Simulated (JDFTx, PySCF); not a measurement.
# What G₀W₀@PBE0 cost for AlCl

The system is AlCl in a periodic box. A run at the G₀W₀@PBE0 level (2 atoms, 1×1×1 k mesh) needed 9.1 s in PySCF, on 2 threads of an Intel Xeon at 2.7 GHz, building on an earlier run.

Cell: 2 atoms, edges of 9.000, 9.000 and 12.000 Å, angles of 90°. Single points, run with PySCF 2.14.0. Settings: Gaussian basis 6-31g* (all-electron); a 1×1×1 k mesh; no spin polarisation; integrals read from an earlier run. Each one ran with 2 threads of an Intel Xeon at 2.7 GHz.

| Method | Gap (eV) | Correlation energy (eV/atom) | Wall time | Notes |
| --- | --- | --- | --- | --- |
| RPA@PBE | – | −3.990 | 9.5 s | 10 frozen bands; time includes a second solve with a finite-size correction |
| G₀W₀@PBE0 | 9.33 | – | 9.1 s | 10 frozen bands |

No ratio is drawn from the two times, because of a start from an earlier run. The 9.33 eV of G₀W₀@PBE0 is a quasiparticle gap; its starting point has 5.40 eV.

Cell: 2 atoms, edges of 9.000, 9.000 and 12.000 Å, angles of 90°. Its atoms' positions may differ from those above. Single point with forces, run with JDFTx 1.7.0 (patched build). Settings: plane waves to 789 eV with PseudoDojo-SR-PBE-0.5-standard with smoothed tails; a 1×1×1 k mesh; no spin polarisation. PBE result: gap 3.71 eV, largest force 0.371 eV/Å.

The G₀W₀@PBE0 run was launched with `OMP_NUM_THREADS=2 python -u run.py > log`.

Times are wall-clock times, each measured once on a shared host, where other jobs can slow it. Gaps lie between the cell's highest filled and lowest empty level on the k mesh. The results hold for the settings shown, and need not be converged.
